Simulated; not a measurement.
# How long does HSE06 take for Ga7AlO12?

The system is a periodic cell of composition Ga7AlO12. A run at the HSE06 level (20 atoms, 4×2×4 k mesh) took 1.7 min, on 8 threads of an Arm Neoverse V2. Every run below took under five minutes.

Cell: 20 atoms, space group P1, edges of 6.069, 6.303 and 6.533 Å, angles of 71.7°, 62.3° and 76.1°, 10.44 Å³ per atom. Single points with bands on a path, computed with an electronic-structure code. Settings: no spin polarisation. Each one ran with 8 threads of an Arm Neoverse V2.
- PBEsol (plane waves to 420 eV with PAW; 4×2×4 mesh; also forces and stress): 6.3 s; gap 2.49 eV, pressure 0.0 GPa, largest force 0.003 eV/Å
- r²SCAN (plane waves to 500 eV with PAW; 6×6×6 mesh; also forces and stress): 79 s; gap 3.25 eV, pressure −1.4 GPa, largest force 0.139 eV/Å
- HSE06 (plane waves to 420 eV with PAW; 4×2×4 mesh): 1.7 min; gap 4.40 eV

No ratio to PBEsol is drawn for r²SCAN or HSE06, since the runs differ in settings. From PBEsol to HSE06 the gap goes from 2.49 to 4.40 eV.

The HSE06 run was launched with `dft run input.yaml --threads 8 --pin off --max-ram 22528MiB --backend cpu --events-out ev --progress --plain --runs-dir out`.

Each time is the wall time of a single run on a host shared with other jobs, which makes it rough. The times of the program are those of a development build of December 2026. Gaps are read on the k mesh, which can miss the band edges. The results hold for the settings shown, and need not be converged.
